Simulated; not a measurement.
Y3ScO6: results and run times by method

The system is a crystal of composition Y3ScO6. A run at the r²SCAN level (10 atoms, 6×6×6 k mesh) took 96 s, on 4 threads of an Intel Xeon at 2.7 GHz.

Cell: 10 atoms, space group R3, edges of 5.963 Å, angles of 57°, 13.97 Å³ per atom. Single points with forces, stress, bands on a path, DOS, Bader charges, populations and fields on a grid, run with an electronic-structure code. Settings: a 6×6×6 k mesh; no spin polarisation. Hardware for each run: 4 threads of an Intel Xeon at 2.7 GHz.

Method  Basis        Gap (eV)  Pressure (GPa)  Largest force (eV/Å)  Wall time
PBE     PAW, 420 eV  4.60      0.0             0.010                 90 s
r²SCAN  PAW, 500 eV  5.13      −2.4            0.073                 96 s

No ratio is drawn from the two times, since the runs differ in settings.

The r²SCAN run was launched with:
    dft run input.yaml --threads 4 --pin off --max-ram 8192MiB --backend cpu --events-out ev --progress --plain --runs-dir out

Each time is the wall time of a single run on a shared host, where other jobs can slow it. The program was a development build of December 2026, and later builds may differ in speed. Gaps are read on the k mesh, which can miss the band edges. The results hold for the settings shown, and need not be converged.
